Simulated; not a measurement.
# How long does PBE0 take for CH3ClFInSn?

CH3ClFInSn has 8 atoms, and is taken here as neutral and with spin multiplicity 3, which need not be its ground state. A run at the PBE0/def2-SVPD level (158 basis functions) took 25 s, on 2 threads of an Intel Xeon at 2.7 GHz.

Neighbour distances include: Sn–Cl 2.62 Å, In–Cl 2.72 Å, Sn–F 2.14 Å, In–F 2.22 Å. Single point, computed with an electronic-structure code. Settings: def2-SVPD (158 functions); unrestricted; core potential. PBE0 took 25 s on 2 threads of an Intel Xeon at 2.7 GHz. Result: energy −1003.90207 hartree.

Another geometry was used too. Neighbour distances include: Sn–Cl 2.51 Å, In–Cl 2.73 Å, Sn–F 2.38 Å, In–F 2.38 Å. Single point, run with an electronic-structure code. Settings: def2-SVP (113 functions); unrestricted; no search from other starts; core potential. r²SCAN-D4 took 3.9 s on 2 threads of an Intel Xeon at 2.7 GHz. Result: energy −1004.22375 hartree.

The PBE0/def2-SVPD run was launched with `dft run input.yaml --threads 2 --pin off --max-ram 4350MiB --events-out events.jsonl --progress --plain --runs-dir runs`.

Times are wall-clock times, each measured once on a shared host, where other jobs can slow it. The program was a development build of December 2026, and later builds may differ in speed. Unless noted, its times include a search for a lower state from other starts. The results hold for the settings shown, and need not be converged.
